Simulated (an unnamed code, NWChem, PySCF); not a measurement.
# The cost of calculations on C7H16

C7H16 (SMILES CC(C)CC(C)C) has 23 atoms, and is taken here as neutral and with spin multiplicity 1. A run at the CCSD(T)/cc-pVDZ level (171 basis functions) needed 25 s in the unnamed code, on 4 threads of an Intel Xeon Platinum 8375C (Ice Lake).

Neighbour distances: C–C 1.53 Å, C–H 1.09 to 1.10 Å. Single points, run with the unnamed code. Each run used 4 threads of an Intel Xeon Platinum 8375C (Ice Lake).

| Method | Basis | Energy (hartree) | Dipole (D) | Wall time | Notes |
| --- | --- | --- | --- | --- | --- |
| PBE-D4 | def2-TZVPP | −276.10418 | 0.12 | 10 s | also forces |
| r²SCAN-D4 | def2-TZVPP | −276.31963 | 0.12 | 14 s | also forces |
| B3LYP-D4 | def2-TZVPP | −276.53784 | 0.12 | 17 s | also forces |
| PBE0-D4 | def2-TZVPP | −276.16166 | 0.11 | 16 s | also forces |
| ωB97M-V | def2-TZVPP | −276.32344 | 0.11 | 24 s | also forces |
| B2PLYP | def2-TZVPP | −276.21837 | – | 21 s |  |
| MP2 | cc-pVTZ (427 functions) | −275.74459 | – | 14 s |  |
| CCSD(T) | cc-pVDZ (171 functions) | −275.57681 | – | 25 s |  |

On like hardware and at like settings, r²SCAN-D4/def2-TZVPP took about 1.4 times as long as PBE-D4/def2-TZVPP, and ωB97M-V/def2-TZVPP about 2.4 times. No ratio to PBE-D4/def2-TZVPP is drawn for B2PLYP/def2-TZVPP, MP2/cc-pVTZ or CCSD(T)/cc-pVDZ, since the runs differ in settings.

Another geometry was used too. Neighbour distances: C–C 1.52 to 1.53 Å, C–H 1.09 to 1.10 Å. Single points, computed with NWChem 7.3.0.

| Method | Basis | Energy (hartree) | Correlation energy (hartree) | HOMO–LUMO gap (eV) | Dipole (D) | Notes |
| --- | --- | --- | --- | --- | --- | --- |
| r²SCAN | pcseg-1 (178 functions) | −276.14763 | – | 8.68 | 0.12 | also forces |
| HF | def2-SVP (178 functions) | −274.20703 | – | 16.52 | 0.10 | also forces |
| PBE0 | def2-SVP (178 functions) | −275.85068 | – | 10.23 | 0.10 | also forces |
| MP2 | 6-31G* (130 functions) | −275.31752 | −0.92049 | – | – | 7 frozen orbitals; also forces |
| CCSD(T) | 6-31G (95 functions) | −275.04106 | −0.75483 | – | – | 7 frozen orbitals |

No ratio to r²SCAN/pcseg-1 is drawn for PBE0/def2-SVP, MP2/6-31G* or CCSD(T)/6-31G, since the runs differ in hardware and settings.

Another geometry was used too. Neighbour distances: C–C 1.53 Å, C–H 1.09 Å. NMR calculations with field gradients, run with PySCF 2.14.0 (with in-house routines). Settings: density fitting. Each run used 1 thread of an Arm Neoverse V1.

| Method | Basis | Mean C shielding (ppm) | Mean H shielding (ppm) | HOMO–LUMO gap (eV) | Notes |
| --- | --- | --- | --- | --- | --- |
| revPBE | 3-21G (95 functions) | 178.6 | 31.95 | 9.22 | continuum solvent, acetonitrile |
| PBE0 | pcSseg-1 (199 functions) | 157.4 | 30.71 | 9.97 |  |

The CCSD(T)/cc-pVDZ run was launched with `dft run input.yaml --threads 4 --pin off --max-ram 11264MiB --backend cpu --events-out ev --progress --plain --runs-dir out`.

Times are wall-clock times, each measured once on a host shared with other jobs, which makes it rough. The times of the unnamed code are those of a development build of December 2026. Unless noted, its times include a search for a lower state from other starts. The results hold for the settings shown, and need not be converged.
